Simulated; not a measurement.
# How long does CCSD(T) take for Li7Sn?

Li7Sn has 8 atoms, and is taken here as neutral and with spin multiplicity 2. A run at the CCSD(T)/def2-TZVP level (148 basis functions) finished in 82 s, on 4 threads of an Intel Xeon Platinum 8488C (Sapphire Rapids), building on an earlier run. Every run below took under five minutes.

Neighbour distances: Li–Sn 2.66 to 2.72 Å, Li–Li 2.83 to 3.19 Å. Single points, computed with an electronic-structure code. Settings: def2-TZVP (148 functions); unrestricted; no search from other starts; core potential; started from an earlier run. Each run used 4 threads of an Intel Xeon Platinum 8488C (Sapphire Rapids).

| Method | Energy (hartree) | Correlation energy (hartree) | Wall time | Notes |
| --- | --- | --- | --- | --- |
| BLYP-D4 | −266.92812 | – | 2.9 s |  |
| PBE-D4 | −266.85489 | – | 2.3 s |  |
| B97M-V | −267.15858 | – | 8.5 s |  |
| r²SCAN-D4 | −267.05709 | – | 11 s |  |
| B3LYP-D4 | −267.12667 | – | 3.6 s |  |
| HSE06-D4 | −266.88351 | – | 4.5 s |  |
| r²SCANh-D4 | −267.04460 | – | 13 s |  |
| RPA@PBE | −266.58769 | −1.07402 | 3.7 s | 4 frozen orbitals |
| CCSD(T) | −266.22809 | −0.67472 | 82 s | 4 frozen orbitals |

No ratio to PBE-D4 is drawn for the higher levels, because of different settings or a start from an earlier run. ⟨S²⟩ of the unrestricted determinant reaches 1.22, against 0.75 for a pure spin state. The T1 diagnostic reaches 0.049, so coupled cluster is less dependable here than usual.

The CCSD(T) run was launched with `dft run in.yaml --threads 4 --pin off --events-out ev --progress --plain --max-ram 3916MiB`.

Each time is the wall time of a single run on a shared host, where other jobs can slow it. The program was a development build of December 2026, and later builds may differ in speed. The results hold for the settings shown, and need not be converged.
